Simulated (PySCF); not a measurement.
# C7H7F3O at 2 levels of theory: results, times and hardware

C7H7F3O (SMILES C=CCC(=C)C(=O)C(F)(F)F) has 18 atoms, and is taken here as neutral and with spin multiplicity 1. An NMR calculation at the B3LYP/pcSseg-2 level (494 basis functions) needed 3.3 min in PySCF, on 2 threads of an Intel Xeon at 2.7 GHz. Every run below took under five minutes.

Neighbour distances: C–F 1.32 to 1.34 Å, C–O 1.20 Å, C–C 1.33 to 1.55 Å, C–H 1.09 to 1.10 Å. NMR calculations, computed with PySCF 2.14.0 (with in-house routines). Settings: density fitting.
- B3LYP (pcSseg-2, 494 functions): 3.3 min on 2 threads of an Intel Xeon at 2.7 GHz; mean C shielding 45.0 ppm, mean H shielding 26.15 ppm, HOMO–LUMO gap 4.93 eV
- PBE0 (pcSseg-1, 222 functions; continuum solvent, dimethylsulfoxide): 64 s on 1 thread of an Arm Neoverse N1; mean C shielding 53.6 ppm, mean H shielding 25.83 ppm, HOMO–LUMO gap 5.29 eV

No cost ratio is given, since the runs differ in hardware and settings.

Times are wall-clock times, each measured once on a host shared with other jobs, which makes it rough. Results belong to these settings; their convergence is not shown here.
